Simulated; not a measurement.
# The cost of calculations on CH7ClSn

CH7ClSn has 10 atoms, and is taken here as neutral and with spin multiplicity 1. A run at the CCSD(T)/def2-TZVPP level (221 basis functions) took 1.7 min, on 4 threads of an Arm Neoverse V2. Every run below took under five minutes.

Neighbour distances: Sn–C 2.13 Å, Sn–H 1.71 to 1.72 Å, Cl–H 1.29 Å, C–H 1.09 Å. No bond of normal length joins CH6Sn and HCl, which come within 1.86 Å. The geometry need not be a minimum. Single points, run with an electronic-structure code. Settings: core potential. Each one ran with 4 threads of an Arm Neoverse V2.

| Method | Basis | Energy (hartree) | Correlation energy (hartree) | HOMO–LUMO gap (eV) | Wall time | Notes |
| --- | --- | --- | --- | --- | --- | --- |
| BLYP-D4 | def2-TZVPP (221 functions) | −716.74056 | – | – | 1.7 s |  |
| PBE-D4 | def2-TZVPP (221 functions) | −716.56575 | – | – | 1.4 s |  |
| B97M-V | def2-TZVPP (221 functions) | −716.71237 | – | – | 7.5 s |  |
| r²SCAN-D4 | def2-TZVPP (221 functions) | −716.84475 | – | – | 3.3 s |  |
| B3LYP-D4 | def2-TZVPP (221 functions) | −716.93425 | – | – | 2.1 s |  |
| PBE0-D4 | def2-TZVPP (221 functions) | −716.62662 | – | 8.58 | 2.4 s |  |
| ωB97M-V | def2-TZVPP (221 functions) | −716.70579 | – | – | 7.5 s |  |
| PBE-QIDH | def2-TZVPP (221 functions) | −716.33983 | – | – | 4.3 s | 10 frozen orbitals |
| MP2 | def2-QZVPP (419 functions) | −715.79578 | −0.98082 | – | 15 s | 10 frozen orbitals |
| RPA@PBE | def2-TZVPP (221 functions) | −715.95340 | −1.19839 | – | 4.2 s | 10 frozen orbitals |
| CCSD(T) | def2-TZVPP (221 functions) | −715.60506 | −0.80709 | – | 1.7 min | 10 frozen orbitals |

On like hardware and at like settings, PBE-QIDH/def2-TZVPP took about 2.9 times as long as PBE-D4/def2-TZVPP, RPA@PBE/def2-TZVPP about 2.9 times and CCSD(T)/def2-TZVPP about 69 times. No ratio to PBE-D4/def2-TZVPP is drawn for MP2/def2-QZVPP, since the runs differ in settings.

The CCSD(T)/def2-TZVPP run was launched with `dft run in.yaml --threads 4 --pin off --events-out ev --progress --plain --max-ram 9574MiB`.

Each time is the wall time of a single run on a shared host, where other jobs can slow it. The program was a development build of December 2026, and later builds may differ in speed. Unless noted, its times include a search for a lower state from other starts. The results hold for the settings shown, and need not be converged.
